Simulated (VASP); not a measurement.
# KI at 4 levels of theory: results, times and hardware

The system is KI in a periodic box. A run at the HSE06-D4 level (2 atoms, 1×1×1 k mesh) finished in 5.8 min in VASP, with 1 MPI rank on an Intel Xeon Platinum 8488C (Sapphire Rapids). Every run below took under ten minutes.

Cell: 2 atoms, edges of 9.000, 9.000 and 13.000 Å, angles of 90°. Single points with forces and stress, computed with VASP 6.6.1. Settings: plane waves to 520 eV with PAW (I, K_sv); a 1×1×1 k mesh; no spin polarisation. Each run used 1 MPI rank on an Intel Xeon Platinum 8488C (Sapphire Rapids).
- PBE: 75 s; gap 2.44 eV, largest force 0.024 eV/Å
- TPSS-D4: 6.0 min; gap 2.59 eV, largest force 0.058 eV/Å
- r²SCAN-D4: 6.2 min; gap 3.31 eV, largest force 0.067 eV/Å
- HSE06-D4: 5.8 min; gap 3.30 eV, largest force 0.014 eV/Å

On like hardware and at like settings, HSE06-D4 took about as long as TPSS-D4. From PBE to HSE06-D4 the gap goes from 2.44 to 3.30 eV. The time of HSE06-D4 includes a first step with PBE, which took 58 s.

Each step of the HSE06-D4 run was launched with `mpirun -np 1 vasp_gam > vasp.out`.

Times are wall-clock times, each measured once on a shared host, where other jobs can slow it. Gaps lie between the cell's highest filled and lowest empty level on the k mesh. Results belong to these settings; their convergence is not shown here.
